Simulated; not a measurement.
How long does r²SCAN take for C4H8N2Si?

C4H8N2Si (SMILES Cn1ccc([SiH3])n1) has 15 atoms, and is taken here as neutral and with spin multiplicity 1. A run at the r²SCAN-D4/def2-SVP level (142 basis functions) finished in 1.6 s, on 2 threads of an Intel Xeon 6975P-C (Granite Rapids). Every run below took under ten seconds.

Neighbour distances include: Si–C 1.87 Å, N–N 1.33 Å, C–N 1.33 to 1.43 Å, C–C 1.37 to 1.41 Å. Single points, run with an electronic-structure code. Hardware for each run: 2 threads of an Intel Xeon 6975P-C (Granite Rapids).

Method     Basis                     Energy (hartree)  HOMO–LUMO gap (eV)  Wall time  Notes
r²SCAN-D4  def2-SVP (142 functions)  −555.74241        5.69                1.6 s      no search from other starts
HF         STO-3G (47 functions)     −547.34157        –                   0.22 s

No cost ratio is given, since the runs differ in settings.

The r²SCAN-D4/def2-SVP run was launched with:
    dft run input.yaml --threads 2 --pin off --max-ram 5220MiB --events-out events.jsonl --progress --plain --runs-dir runs

Times are wall-clock times, each measured once on a shared host, where other jobs can slow it. The times of the program are those of a development build of December 2026. Unless noted, its times include a search for a lower state from other starts. The results hold for the settings shown, and need not be converged.
